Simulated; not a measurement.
# Timings for C5H5BBrP: r²SCAN, CCSD(T) and more

C5H5BBrP (SMILES Bc1ccpc(Br)c1) has 13 atoms, and is taken here as neutral and with spin multiplicity 1. A run at the CCSD(T)/def2-SVP level (159 basis functions) needed 34 s, on 2 threads of an Intel Xeon 6975P-C (Granite Rapids). Every run below took under a minute.

Neighbour distances include: C–Br 1.91 Å, C–P 1.75 to 1.77 Å, C–C 1.40 to 1.42 Å, B–C 1.55 Å. Single points, computed with an electronic-structure code. Each run used 2 threads of an Intel Xeon 6975P-C (Granite Rapids).
- MP2 (def2-TZVPP, 346 functions; 20 frozen orbitals): 22 s; energy −3131.44271 hartree, correlation energy −1.30575 hartree
- CCSD(T) (def2-SVP, 159 functions; 20 frozen orbitals): 34 s; energy −3130.63606 hartree, correlation energy −1.16832 hartree

No ratio is drawn from the two times, since the runs differ in settings.

Another geometry was used too. Neighbour distances include: C–Br 1.92 Å, C–P 1.74 to 1.75 Å, C–C 1.37 to 1.40 Å, B–C 1.55 Å. Single point, run with an electronic-structure code. Settings: def2-SVP (159 functions); no search from other starts. r²SCAN-D4 took 2.7 s on 2 threads of an Intel Xeon 6975P-C (Granite Rapids). Result: energy −3133.12449 hartree, HOMO–LUMO gap 3.02 eV.

The CCSD(T)/def2-SVP run was launched with `dft run input.yaml --threads 2 --pin off --max-ram 5220MiB --events-out events.jsonl --progress --plain --runs-dir runs`.

Each time is the wall time of a single run on a host shared with other jobs, which makes it rough. The program was a development build of December 2026, and later builds may differ in speed. Unless noted, its times include a search for a lower state from other starts. Results belong to these settings; their convergence is not shown here.
